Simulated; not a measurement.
# How long does CCSD(T) take for Cd3S4?

Cd3S4 has 7 atoms, and is taken here as neutral and with spin multiplicity 1. A run at the CCSD(T)/def2-SVP level (165 basis functions) took 2.8 min, on 4 threads of an Arm Neoverse V2, building on an earlier run. Every run below took under five minutes.

Neighbour distances: Cd–Cd 2.80 to 3.09 Å, Cd–S 2.55 to 2.93 Å, S–S 2.05 to 2.22 Å. Single points, computed with an electronic-structure code. Settings: no search from other starts; core potential; started from an earlier run. Each one ran with 4 threads of an Arm Neoverse V2.

| Method | Basis | Energy (hartree) | Correlation energy (hartree) | HOMO–LUMO gap (eV) | Dipole (D) | Wall time | Notes |
| --- | --- | --- | --- | --- | --- | --- | --- |
| BLYP-D4 | def2-TZVP (268 functions) | −2096.16268 | – | 1.02 | – | 4.6 s |  |
| PBE-D4 | def2-TZVP (268 functions) | −2095.59932 | – | 1.07 | 2.81 | 6.0 s | also forces |
| r²SCAN-D4 | def2-TZVP (268 functions) | −2096.29592 | – | 1.21 | – | 13 s |  |
| PBE0-D4 | def2-TZVP (268 functions) | −2095.66243 | – | 2.29 | – | 13 s |  |
| r²SCANh-D4 | def2-TZVP (268 functions) | −2096.23540 | – | 1.69 | – | 15 s |  |
| CCSD(T) | def2-SVP (165 functions) | −2091.82266 | −1.68380 | – | – | 2.8 min | 20 frozen orbitals |

No ratio to PBE-D4/def2-TZVP is drawn for the higher levels, since the runs differ in settings.

The CCSD(T)/def2-SVP run was launched with `dft run in.yaml --threads 4 --pin off --events-out ev --progress --plain --max-ram 4787MiB`.

Each time is the wall time of a single run on a shared host, where other jobs can slow it. The program was a development build of December 2026, and later builds may differ in speed. Results belong to these settings; their convergence is not shown here.
